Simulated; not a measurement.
# How long does r²SCAN take for InBH2Cl2?

InBH2Cl2 (SMILES Cl[BH][InH][Cl]) has 6 atoms, and is taken here as neutral and with spin multiplicity 1. A run at the r²SCAN-D4/def2-SVP level (86 basis functions) took 6.0 s, on 1 thread of an AMD EPYC (Zen 3). Every run below took under ten seconds.

Neighbour distances include: In–Cl 2.32 Å, In–B 2.31 Å, B–Cl 1.65 Å, In–H 1.76 Å. Single points, run with an electronic-structure code. Each one ran with 1 thread of an AMD EPYC (Zen 3).

| Method | Basis | Energy (hartree) | Wall time | Notes |
| --- | --- | --- | --- | --- |
| r²SCAN-D4 | def2-SVP (86 functions) | −1136.31471 | 6.0 s | no search from other starts; core potential |
| HF | STO-3G (52 functions) | −6617.66841 | 2.5 s |  |

No cost ratio is given, since the runs differ in settings. A busy host probably lengthened the run of HF/STO-3G.

The r²SCAN-D4/def2-SVP run was launched with `dft run input.yaml --threads 1 --pin off --max-ram 2610MiB --events-out events.jsonl --progress --plain --runs-dir runs`.

Times are wall-clock times, each measured once on a host shared with other jobs, which makes it rough. The program was a development build of December 2026, and later builds may differ in speed. Unless noted, its times include a search for a lower state from other starts. Results belong to these settings; their convergence is not shown here.
